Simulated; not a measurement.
# CH3BSi2: results and run times by method

CH3BSi2 has 7 atoms, and is taken here as neutral and with spin multiplicity 1. A run at the CCSD(T)/def2-TZVPP level (188 basis functions) took 38 s, on 2 threads of an Arm Neoverse V1.

Neighbour distances include: Si–Si 2.37 Å, Si–C 1.80 Å, B–Si 1.94 Å, Si–H 1.49 Å. Single points, computed with an electronic-structure code. Settings: def2-TZVPP (188 functions). Each run used 2 threads of an Arm Neoverse V1.

| Method | Energy (hartree) | Correlation energy (hartree) | HOMO–LUMO gap (eV) | Wall time | Notes |
| --- | --- | --- | --- | --- | --- |
| PBE-D4 | −643.23258 | – | – | 2.4 s |  |
| r²SCAN-D4 | −643.52097 | – | – | 5.5 s |  |
| B3LYP-D4 | −643.66228 | – | – | 3.1 s |  |
| PBE0-D4 | −643.28743 | – | 3.88 | 3.2 s |  |
| ωB97M-V | −643.53660 | – | – | 12 s |  |
| CCSD(T) | −642.55754 | −0.54357 | – | 38 s | 12 frozen orbitals |

At the same numerical settings on the same kind of machine, r²SCAN-D4 took about 2.3 times as long as PBE-D4, ωB97M-V about 4.8 times and CCSD(T) about 16 times.

The CCSD(T) run was launched with `dft run in.yaml --threads 2 --pin off --events-out ev --progress --plain --max-ram 4352MiB`.

Each time is the wall time of a single run on a shared host, where other jobs can slow it. The times of the program are those of a development build of December 2026. Unless noted, its times include a search for a lower state from other starts. Results belong to these settings; their convergence is not shown here.
